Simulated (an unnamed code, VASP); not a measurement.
# How long does r²SCAN take for CsPtH3?

The system is a crystal of composition CsPtH3. A relaxation of cell and atoms at the r²SCAN+rVV10 level (5 atoms, 10×10×10 k mesh) took 2.2 h in VASP, with 1 MPI rank on an Intel Xeon (Emerald Rapids).

Starting cell: 5 atoms, space group I4mm, edges of 6.388 Å, angles of 147°, 147° and 47.4°, 15.42 Å³ per atom. Relaxation of cell and atoms, computed with VASP 6.6.1. Settings: plane waves to 550 eV with PAW (Cs_sv, H, Pt); a 10×10×10 k mesh; no spin polarisation. r²SCAN+rVV10 took 2.2 h with 1 MPI rank on an Intel Xeon (Emerald Rapids). Result: relaxed volume 15.73 Å³/atom, no gap.

The time of r²SCAN+rVV10 includes a first relaxation with PBE, which took 18 min.

Starting cell: 5 atoms, space group I4mm, edges of 5.807 Å, angles of 137.2°, 137.2° and 62.2°, 17.89 Å³ per atom. Relaxation of cell and atoms, computed with the unnamed code. Settings: plane waves to 420 eV with PAW; an 8×8×8 k mesh; no spin polarisation; PBEsol. Result: relaxed volume 15.42 Å³/atom, no gap.

Each step of the r²SCAN+rVV10 run was launched with `mpirun -np 1 vasp_std > vasp.out`.

Each time is the wall time of a single run on a shared host, where other jobs can slow it. The unnamed code was a development build of December 2026. Results belong to these settings; their convergence is not shown here.
